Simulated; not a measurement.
# NiBr2 at 3 levels of theory: results, times and hardware

NiBr2 has 3 atoms, and is taken here with a charge of −1 and with spin multiplicity 2. A run at the PBE0-D4/def2-TZVPD level (162 basis functions) finished in 10 s, on 4 threads of an Arm Neoverse V1, building on an earlier run. Every run below took under a minute.

Neighbour distances: Ni–Br 2.17 Å. Single points, computed with an electronic-structure code. Settings: def2-TZVPD (162 functions); unrestricted; no search from other starts; started from an earlier run. Hardware for each run: 4 threads of an Arm Neoverse V1.

| Method | Energy (hartree) | Wall time |
| --- | --- | --- |
| PBE-D4 | −6655.82294 | 3.7 s |
| r²SCAN-D4 | −6656.78217 | 11 s |
| PBE0-D4 | −6655.98881 | 10 s |

No ratio to PBE-D4 is drawn for r²SCAN-D4 or PBE0-D4, because of a start from an earlier run. The highest filled level lies above zero in at least one run, where the extra charge is then held only by the finite basis.

The PBE0-D4 run was launched with `dft run in.yaml --threads 4 --pin off --events-out ev --progress --plain --max-ram 3916MiB`.

Times are wall-clock times, each measured once on a shared host, where other jobs can slow it. The program was a development build of December 2026, and later builds may differ in speed. The results hold for the settings shown, and need not be converged.
